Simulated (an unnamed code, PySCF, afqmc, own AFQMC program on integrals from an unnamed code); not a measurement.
BHF at 14 levels of theory: results, times and hardware

BHF has 3 atoms, and is taken here as neutral and with spin multiplicity 2. A run at the CCSDT(Q)/def2-TZVP level (68 basis functions) finished in 15 s in the unnamed code, on one NVIDIA H100 GPU and 1 thread of an AMD EPYC 7R13 (Zen 3).

Neighbour distances: B–F 1.30 Å, B–H 1.21 Å. Single points, run with the unnamed code. Settings: unrestricted.

Method    Basis                       Energy (hartree)  Correlation energy (hartree)  Dipole (D)  Wall time  Hardware                    Notes
BLYP      cc-pVDZ (33 functions)      −125.22956        –                             –           0.51 s     1 thread, Arm Neoverse V1
PBE       cc-pVDZ (33 functions)      −125.10981        –                             –           0.54 s     1 thread, Arm Neoverse V1
B97M-V    cc-pVDZ (33 functions)      −125.21984        –                             –           2.1 s      1 thread, Arm Neoverse V1
r²SCAN    cc-pVDZ (33 functions)      −125.19300        –                             0.41        1.4 s      1 thread, Arm Neoverse V1   also forces
HF        cc-pVDZ (33 functions)      −124.68415        –                             –           0.15 s     1 thread, Arm Neoverse V1
B3LYP     cc-pVDZ (33 functions)      −125.25588        –                             –           0.60 s     1 thread, Arm Neoverse V1
PBE0      cc-pVDZ (33 functions)      −125.11793        –                             0.46        0.69 s     1 thread, Arm Neoverse V1   also forces
ωB97M-V   cc-pVDZ (33 functions)      −125.20760        –                             0.45        2.5 s      1 thread, Arm Neoverse V1   also forces
B2PLYP    cc-pVDZ (33 functions)      −125.14934        –                             –           0.66 s     1 thread, Arm Neoverse V1   2 frozen orbitals
MP2       cc-pVDZ (33 functions)      −124.93510        −0.25095                      –           0.15 s     1 thread, Arm Neoverse V1   2 frozen orbitals
RPA@PBE   cc-pVDZ (33 functions)      −125.07025        −0.40391                      –           0.66 s     1 thread, Arm Neoverse V1   2 frozen orbitals
CCSD(T)   cc-pVDZ (33 functions)      −124.95362        −0.26946                      –           1.8 s      1 thread, Arm Neoverse V1   2 frozen orbitals; also forces
CCSD(T)   def2-QZVPP (144 functions)  −125.11931        −0.37407                      –           7.0 s      4 threads, Arm Neoverse V2  2 frozen orbitals
CCSDT(Q)  cc-pVDZ (33 functions)      −124.95458        −0.27042                      –           13 s       1 thread, Arm Neoverse V1   2 frozen orbitals

No ratio to PBE/cc-pVDZ is drawn for the higher levels, because of different hardware or settings or searches for a lower state. CCSDT(Q)/cc-pVDZ lies 0.96 millihartree below CCSD(T)/cc-pVDZ.

Another geometry was used too. Neighbour distances: B–F 1.30 Å, B–H 1.22 Å. Single point, run with afqmc (an in-house AFQMC program). Settings: def2-TZVP (68 functions); unrestricted; 11 correlated electrons; integrals made beforehand. AFQMC/CISD (phaseless, with the CISD trial state; statistical error 0.16 millihartree) result: energy −125.08356 hartree.

Neighbour distances: B–F 1.30 Å, B–H 1.21 Å. Single points, run with PySCF 2.14.0. Settings: def2-SVPD (51 functions); unrestricted. Each run used 1 thread of an Arm Neoverse V2.

Method   Energy (hartree)  Correlation energy (hartree)  Dipole (D)  Notes
PBE      −125.02071        –                             0.57
r²SCAN   −125.09893        –                             0.57
ωB97M-V  −125.11505        –                             0.61
B2PLYP   −125.05909        –                             –           2 frozen orbitals
CCSD(T)  −124.86510        −0.27759                      –           2 frozen orbitals

No ratio to PBE is drawn for the higher levels, since the runs differ in settings.

Neighbour distances: B–F 1.30 Å, B–H 1.22 Å. Single points, computed with the unnamed code. Settings: unrestricted.

Method    Basis                      Energy (hartree)  Correlation energy (hartree)  Wall time  Hardware                                           Notes
PBE       def2-TZVP (68 functions)   −125.16471        –                             0.57 s     1 thread, AMD EPYC 7R13 (Zen 3)
CCSD(T)   def2-TZVPP (76 functions)  −125.08503        −0.34595                      7.5 s      1 × NVIDIA H100 + 1 thread, AMD EPYC 7R13 (Zen 3)  2 frozen orbitals
CCSDT(Q)  def2-TZVP (68 functions)   −125.08362        −0.34473                      15 s       1 × NVIDIA H100 + 1 thread, AMD EPYC 7R13 (Zen 3)  2 frozen orbitals

No ratio to PBE/def2-TZVP is drawn for CCSD(T)/def2-TZVPP or CCSDT(Q)/def2-TZVP, since the runs differ in hardware or settings.

The CCSDT(Q)/def2-TZVP run was launched with:
    dft run in.yaml --threads 1 --pin off --events-out ev --progress --plain --max-ram 24576MiB --backend cuda --devices 0, --max-vram 18GiB

Each time is the wall time of a single run on a shared host, where other jobs can slow it. Other jobs may have used the GPU too. The unnamed code was a development build of December 2026, and later builds may differ in speed. Unless noted, its times include a search for a lower state from other starts. Results belong to these settings; their convergence is not shown here.
